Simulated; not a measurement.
# What PBE0 and CCSD(T) cost for C2H4FNaZn

C2H4FNaZn has 9 atoms, and is taken here as neutral and with spin multiplicity 1. A run at the CCSD(T)/def2-SVP level (108 basis functions) needed 27 s, on 2 threads of an Intel Xeon at 2.7 GHz. Every run below took under a minute.

Neighbour distances include: Na–Zn 2.84 Å, Zn–F 1.98 Å, Na–F 2.01 Å, Na–C 2.76 to 2.78 Å. Single points, run with an electronic-structure code. Each run used 2 threads of an Intel Xeon at 2.7 GHz.

| Method | Basis | Energy (hartree) | Correlation energy (hartree) | HOMO–LUMO gap (eV) | Dipole (D) | Wall time | Notes |
| --- | --- | --- | --- | --- | --- | --- | --- |
| PBE0 | def2-TZVPD (236 functions) | −2119.71025 | – | 2.69 | 8.29 | 9.3 s | also forces |
| MP2 | def2-TZVPP (245 functions) | −2118.86273 | −1.59671 | – | – | 11 s | 9 frozen orbitals |
| CCSD(T) | def2-SVP (108 functions) | −2117.62578 | −0.87628 | – | – | 27 s | 9 frozen orbitals |

No ratio to PBE0/def2-TZVPD is drawn for MP2/def2-TZVPP or CCSD(T)/def2-SVP, since the runs differ in settings.

The CCSD(T)/def2-SVP run was launched with `dft run input.yaml --threads 2 --pin off --max-ram 4350MiB --events-out events.jsonl --progress --plain --runs-dir runs`.

Times are wall-clock times, each measured once on a shared host, where other jobs can slow it. The times of the program are those of a development build of December 2026. Unless noted, its times include a search for a lower state from other starts. Results belong to these settings; their convergence is not shown here.
